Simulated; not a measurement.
What r²SCAN and CCSD(T) cost for BSi2H8O

BSi2H8O (SMILES B[SiH2][OH+][SiH3]) has 12 atoms, and is taken here with a charge of +1 and with spin multiplicity 1. A run at the CCSD(T)/def2-SVP level (104 basis functions) took 22 s, on 1 thread of an AMD EPYC (Zen 3).

Neighbour distances include: Si–O 1.81 to 1.85 Å, B–Si 2.01 Å, Si–H 1.47 to 1.48 Å, O–H 0.98 Å. Single points, computed with an electronic-structure code. Each run used 1 thread of an AMD EPYC (Zen 3).

Method   Basis                       Energy (hartree)  Correlation energy (hartree)  HOMO–LUMO gap (eV)  Wall time  Notes
PBE0     def2-TZVPD (235 functions)  −683.29216        –                             6.35                36 s       also forces
MP2      def2-TZVPP (258 functions)  −682.49369        −0.57812                      –                   23 s       12 frozen orbitals
CCSD(T)  def2-SVP (104 functions)    −682.12022        −0.53655                      –                   22 s       12 frozen orbitals

No ratio to PBE0/def2-TZVPD is drawn for MP2/def2-TZVPP or CCSD(T)/def2-SVP, since the runs differ in settings.

Another geometry was used too. Neighbour distances include: Si–O 1.76 to 1.89 Å, B–Si 1.95 Å, Si–H 1.45 to 1.47 Å, O–H 0.96 Å. Single point, run with an electronic-structure code. Settings: def2-SVP (104 functions); no search from other starts. r²SCAN-D4 took 6.6 s on 1 thread of an AMD EPYC (Zen 3). Result: energy −683.21538 hartree, HOMO–LUMO gap 4.90 eV.

The CCSD(T)/def2-SVP run was launched with:
    dft run input.yaml --threads 1 --pin off --max-ram 2610MiB --events-out events.jsonl --progress --plain --runs-dir runs

Each time is the wall time of a single run on a host shared with other jobs, which makes it rough. The times of the program are those of a development build of December 2026. Unless noted, its times include a search for a lower state from other starts. The results hold for the settings shown, and need not be converged.
